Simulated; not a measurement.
# CH3B: results and run times by method

CH3B has 5 atoms, and is taken here with a charge of +1 and with spin multiplicity 2. A run at the full CI/STO-3G level (13 basis functions) needed 1.1 s, on 1 thread of an Arm Neoverse V1. Every run below took under a minute.

Neighbour distances: B–C 1.46 Å, C–H 1.07 Å, B–H 1.17 to 1.18 Å. Single points, run with an electronic-structure code. Settings: STO-3G (13 functions); unrestricted. Each one ran with 1 thread of an Arm Neoverse V1.

| Method | Energy (hartree) | Correlation energy (hartree) | Wall time | Notes |
| --- | --- | --- | --- | --- |
| PBE | −63.39248 | – | 1.2 s |  |
| revPBE | −63.48506 | – | 1.2 s |  |
| r²SCAN | −63.45400 | – | 2.9 s |  |
| HF | −63.09956 | – | 0.08 s |  |
| B3LYP | −63.50123 | – | 1.3 s |  |
| HSE06 | −63.40341 | – | 1.7 s |  |
| PBE0 | −63.40800 | – | 1.2 s |  |
| B2PLYP | −63.38709 | – | 1.5 s | 2 frozen orbitals |
| MP2 | −63.16286 | −0.06329 | 0.10 s | 2 frozen orbitals |
| RPA@PBE | −63.25773 | −0.18526 | 1.3 s | 2 frozen orbitals |
| CCSD(T) | −63.19518 | −0.09562 | 0.18 s | 2 frozen orbitals |
| CCSDT | −63.19639 | −0.09683 | 0.52 s | 2 frozen orbitals |
| CCSDT(Q) | −63.19648 | −0.09691 | 0.66 s | 2 frozen orbitals |
| CCSDTQ | −63.19648 | −0.09692 | 11 s | 2 frozen orbitals |
| full CI | −63.19648 | – | 1.1 s | 2 frozen orbitals |

No ratio to PBE is drawn for the higher levels, because of different settings or searches for a lower state. CCSDTQ lies 1.30 millihartree below CCSD(T).

The full CI run was launched with `dft run run.yaml --threads 1 --pin off --max-ram 2610MiB --events-out events.jsonl --progress --plain --runs-dir runs`.

Each time is the wall time of a single run on a host shared with other jobs, which makes it rough. The times of the program are those of a development build of December 2026. Unless noted, its times include a search for a lower state from other starts. The results hold for the settings shown, and need not be converged.
